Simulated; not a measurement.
# The cost of calculations on BeSnN2

The system is a crystal of composition BeSnN2. A run at the G₀W₀@PBE level (4 atoms, 6×6×4 k mesh) finished in 24 s, on one NVIDIA H100 GPU and 2 threads of an AMD EPYC 7R13 (Zen 3).

Cell: 4 atoms, space group P3m1, edges of 3.224, 3.224 and 5.085 Å, angles of 90°, 90° and 120°, 11.44 Å³ per atom. Single points, run with an electronic-structure code. Settings: no spin polarisation.

| Method | Basis | k mesh | Gap (eV) | Pressure (GPa) | Largest force (eV/Å) | Wall time | Hardware | Notes |
| --- | --- | --- | --- | --- | --- | --- | --- | --- |
| PBE | PAW, 420 eV | 6×6×4 | 0.43 | 3.9 | 0.371 | 0.78 s | 4 threads, Arm Neoverse V2 | also forces and stress |
| r²SCAN | PAW, 500 eV | 9×9×4 | 0.78 | 0.0 | 0.004 | 4.2 s | 2 threads, Arm Neoverse V2 | also forces and stress |
| HSE06 | PAW, 420 eV | 6×6×4 | 1.54 | −2.0 | 0.234 | 1.8 min | 2 threads, Arm Neoverse N1 | also forces, stress and bands on a path |
| PBE0 | PAW, 420 eV | 6×6×4 | 2.23 | −2.1 | 0.256 | 1.8 min | 2 threads, Arm Neoverse N1 | also forces, stress and bands on a path |
| G₀W₀@HSE06 | PAW, 420 eV | 6×6×4 | 1.93 | – | – | 40 s | 1 × NVIDIA H100 + 2 threads, AMD EPYC 7R13 (Zen 3) | 251 empty bands; screening to 180 eV; contour deformation |
| G₀W₀@PBE | PAW, 420 eV | 6×6×4 | 1.25 | – | – | 24 s | 1 × NVIDIA H100 + 2 threads, AMD EPYC 7R13 (Zen 3) | 251 empty bands; screening to 180 eV; plasmon pole |
| G₀W₀@PBE0 | PAW, 420 eV | 6×6×4 | 2.13 | – | – | 26 s | 1 × NVIDIA H100 + 2 threads, AMD EPYC 7R13 (Zen 3) | 251 empty bands; screening to 180 eV; contour deformation |

No ratio to PBE is drawn for the higher levels, since the runs differ in hardware and settings. From PBE to HSE06 the gap goes from 0.43 to 1.54 eV. The 1.93 eV of G₀W₀@HSE06 is a quasiparticle gap; its starting point has 1.54 eV.

Starting cell: 4 atoms, space group P3m1, edges of 3.243, 3.243 and 5.132 Å, angles of 90°, 90° and 120°, 11.68 Å³ per atom. Relaxations of cell and atoms, computed with an electronic-structure code. Settings: a 12×12×4 k mesh; no spin polarisation. Each one ran with 2 threads of an Arm Neoverse N1.

| Method | Basis | Relaxed volume (Å³/atom) | Gap (eV) | Wall time |
| --- | --- | --- | --- | --- |
| PBEsol | PAW, 420 eV | 11.37 | 0.41 | 36 s |
| r²SCAN | PAW, 500 eV | 11.44 | 0.78 | 49 s |

No ratio is drawn from the two times, since the runs differ in settings.

The r²SCAN (relaxation) run was launched with `dft run input.yaml --threads 2 --pin off --max-ram 2211MiB --backend cpu --events-out ev --progress --plain --runs-dir out`.

Each time is the wall time of a single run on a shared host, where other jobs can slow it. Other jobs may have used the GPU too. The program was a development build of December 2026, and later builds may differ in speed. Gaps are read on the k mesh, which can miss the band edges. The results hold for the settings shown, and need not be converged.
